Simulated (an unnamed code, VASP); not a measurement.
Timings for In13Ga3As16: HSE06

The system is an interface cell of composition In13Ga3As16. A run at the HSE06 level (32 atoms, 4×4×1 k mesh) took 91 s in the unnamed code, on one NVIDIA GB300 GPU and 8 threads of an Arm Neoverse V2.

Cell: 32 atoms, edges of 4.304, 4.304 and 47.367 Å, angles of 90°. Single point with forces, populations and analysis of states, run with the unnamed code. Settings: plane waves to 420 eV with PAW; a 4×4×1 k mesh; no spin polarisation. HSE06 took 91 s on one NVIDIA GB300 GPU and 8 threads of an Arm Neoverse V2. Result: gap 0.37 eV, largest force 0.015 eV/Å.

The cell is the same as above. Single point with forces and stress, computed with VASP 6.6.1. Settings: plane waves to 400 eV with PAW (As, Ga_d, In_d); a 6×6×1 k mesh; no spin polarisation; PBEsol with 1 MPI rank on an AMD EPYC (Zen 5). Result: gap 0.07 eV, largest force 0.023 eV/Å.

The HSE06 run was launched with:
    dft run in.yaml --threads 8 --pin off --max-ram 118750MiB --runs-dir r --events-out ev --progress --plain --backend cuda --devices 0,

Each time is the wall time of a single run on a host shared with other jobs, which makes it rough. Other jobs may have used the GPU too. The unnamed code was a development build of December 2026, and later builds may differ in speed. Gaps lie between the cell's highest filled and lowest empty level on the k mesh. Results belong to these settings; their convergence is not shown here.
